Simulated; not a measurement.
# CH3ClF2SZr at 11 levels of theory: results, times and hardware

CH3ClF2SZr has 9 atoms, and is taken here as neutral and with spin multiplicity 1. A run at the CCSD(T)/def2-TZVPP level (275 basis functions) needed 8.5 s, on one NVIDIA H100 GPU and 2 threads of an AMD EPYC 7R13 (Zen 3). Every run below took under ten seconds.

Neighbour distances include: Zr–Cl 2.34 Å, Zr–S 2.40 Å, Zr–F 1.90 Å, Zr–C 2.97 Å. Single points, run with an electronic-structure code. Settings: core potential. Each one ran with one NVIDIA H100 GPU and 2 threads of an AMD EPYC 7R13 (Zen 3).

| Method | Basis | Energy (hartree) | Correlation energy (hartree) | HOMO–LUMO gap (eV) | Dipole (D) | Wall time | Notes |
| --- | --- | --- | --- | --- | --- | --- | --- |
| LDA | def2-TZVPP (275 functions) | −1140.88253 | – | 3.48 | – | 3.8 s |  |
| revPBE-D4 | def2-TZVPP (275 functions) | −1145.30963 | – | 3.63 | – | 5.5 s |  |
| B97M-V | def2-TZVPP (275 functions) | −1145.20953 | – | 4.13 | – | 5.0 s |  |
| r²SCAN-D4 | def2-TZVPP (275 functions) | −1145.35586 | – | 4.02 | 2.08 | 4.0 s | also forces |
| BHLYP-D4 | def2-TZVPP (275 functions) | −1145.30135 | – | 7.65 | – | 6.0 s |  |
| HSE06-D4 | def2-TZVPP (275 functions) | −1144.92278 | – | 4.84 | – | 7.0 s |  |
| PBE0-D4 | def2-TZVPP (275 functions) | −1144.94969 | – | 5.61 | – | 6.5 s |  |
| PBE-QIDH | def2-TZVPP (275 functions) | −1144.68759 | – | – | – | 3.2 s | 13 frozen orbitals |
| MP2 | def2-QZVPP (482 functions) | −1144.06801 | −1.53758 | – | – | 4.6 s | 13 frozen orbitals |
| RPA@PBE | def2-TZVPP (275 functions) | −1144.55123 | −2.15982 | – | – | 5.5 s | 13 frozen orbitals |
| CCSD(T) | def2-TZVPP (275 functions) | −1143.97254 | −1.48169 | – | – | 8.5 s | 13 frozen orbitals |

No ratio to LDA/def2-TZVPP is drawn for the higher levels, because of different settings or a GPU on a shared host.

The CCSD(T)/def2-TZVPP run was launched with `dft run in.yaml --threads 2 --pin off --events-out ev --progress --plain --max-ram 32768MiB --backend cuda --devices 0, --max-vram 18GiB`.

Each time is the wall time of a single run on a host shared with other jobs, which makes it rough. Other jobs may have used the GPU too. The times of the program are those of a development build of December 2026. Unless noted, its times include a search for a lower state from other starts. The results hold for the settings shown, and need not be converged.
